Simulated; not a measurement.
# C8H18O2Sn: results and run times by method

C8H18O2Sn has 29 atoms, and is taken here as neutral and with spin multiplicity 1. A run at the RPA@PBE/def2-SVP level (256 basis functions) finished in 18 s, on 4 threads of an Arm Neoverse V1, building on an earlier run. Every run below took under a minute.

Neighbour distances include: Sn–O 2.15 Å, Sn–C 2.18 to 2.19 Å, C–O 1.24 to 1.31 Å, C–C 1.51 to 1.53 Å. Single points, computed with an electronic-structure code. Settings: no search from other starts. Each run used 4 threads of an Arm Neoverse V1.

| Method | Basis | Energy (hartree) | Correlation energy (hartree) | HOMO–LUMO gap (eV) | Wall time | Notes |
| --- | --- | --- | --- | --- | --- | --- |
| PBE-D4 | def2-SVP (256 functions) | −679.55499 | – | 5.14 | 5.5 s | core potential; started from an earlier run |
| r²SCAN-D4 | def2-TZVP (468 functions) | −680.48478 | – | 5.60 | 21 s | core potential; started from an earlier run |
| HF | STO-3G (95 functions) | −6420.80025 | – | 16.77 | 1.6 s |  |
| PBE0-D4 | def2-SVP (256 functions) | −679.61801 | – | 7.48 | 10 s | core potential; started from an earlier run |
| MP2 | def2-SVP (256 functions) | −677.81106 | −1.62977 | – | 11 s | 14 frozen orbitals; core potential; started from an earlier run |
| RPA@PBE | def2-SVP (256 functions) | −678.73344 | −2.65711 | – | 18 s | 14 frozen orbitals; core potential; started from an earlier run |

No ratio to PBE-D4/def2-SVP is drawn for the higher levels, because of different settings or a start from an earlier run.

The RPA@PBE/def2-SVP run was launched with `dft run in.yaml --threads 4 --pin off --events-out ev --progress --plain --max-ram 6963MiB`.

Each time is the wall time of a single run on a shared host, where other jobs can slow it. The times of the program are those of a development build of December 2026. The results hold for the settings shown, and need not be converged.
